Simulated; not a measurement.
# How long does CCSD(T) take for C2H10AlNO?

C2H10AlNO (SMILES C[NH2+][AlH-]([CH3])[OH]) has 15 atoms, and is taken here as neutral and with spin multiplicity 1. A run at the CCSD(T)/def2-SVP level (124 basis functions) took 15 s, on 2 threads of an Arm Neoverse V2.

Neighbour distances include: Al–O 1.75 Å, Al–N 2.05 Å, Al–C 1.97 Å, C–N 1.47 Å. Single points, computed with an electronic-structure code. Each run used 2 threads of an Arm Neoverse V2.

| Method | Basis | Energy (hartree) | Correlation energy (hartree) | Wall time | Notes |
| --- | --- | --- | --- | --- | --- |
| MP2 | def2-TZVPP (306 functions) | −453.89245 | −0.92011 | 7.2 s | 9 frozen orbitals |
| CCSD(T) | def2-SVP (124 functions) | −453.45474 | −0.81609 | 15 s | 9 frozen orbitals |

No cost ratio is given, since the runs differ in settings.

Another geometry was used too. Neighbour distances include: Al–O 1.66 Å, Al–N 2.09 Å, Al–C 2.01 Å, C–N 1.46 Å. Single point, run with an electronic-structure code. Settings: def2-SVP (124 functions); no search from other starts. r²SCAN-D4 took 2.2 s on 2 threads of an Arm Neoverse V2. Result: energy −454.32489 hartree, HOMO–LUMO gap 6.26 eV.

The CCSD(T)/def2-SVP run was launched with `dft run input.yaml --threads 2 --pin off --max-ram 5220MiB --events-out events.jsonl --progress --plain --runs-dir runs`.

Each time is the wall time of a single run on a shared host, where other jobs can slow it. The program was a development build of December 2026, and later builds may differ in speed. Unless noted, its times include a search for a lower state from other starts. Results belong to these settings; their convergence is not shown here.
